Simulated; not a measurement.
CaRu2As2 at 2 levels of theory: results, times and hardware

The system is a crystal of composition CaRu2As2. A relaxation of cell and atoms at the r²SCAN level (5 atoms, 12×12×12 k mesh) needed 4.4 min, on 1 thread of an Arm Neoverse V2. Every run below took under five minutes.

Starting cell: 5 atoms, space group I4/mmm, edges of 6.009 Å, angles of 139°, 139° and 59.3°, 18.48 Å³ per atom. Relaxations of cell and atoms, computed with an electronic-structure code. Settings: a 12×12×12 k mesh; no spin polarisation.

Method  Basis        Relaxed volume (Å³/atom)  Gap (eV)  Wall time  Hardware
PBE     PAW, 420 eV  18.46                     none      4.5 min    1 thread, Intel Xeon at 2.5 GHz (Skylake/Cascade Lake)
r²SCAN  PAW, 500 eV  18.11                     none      4.4 min    1 thread, Arm Neoverse V2

No cost ratio is given, since the runs differ in hardware and settings.

The r²SCAN run was launched with:
    dft run input.yaml --threads 1 --pin off --max-ram 2560MiB --backend cpu --events-out ev --progress --plain --runs-dir out

Times are wall-clock times, each measured once on a host shared with other jobs, which makes it rough. The program was a development build of December 2026, and later builds may differ in speed. Results belong to these settings; their convergence is not shown here.
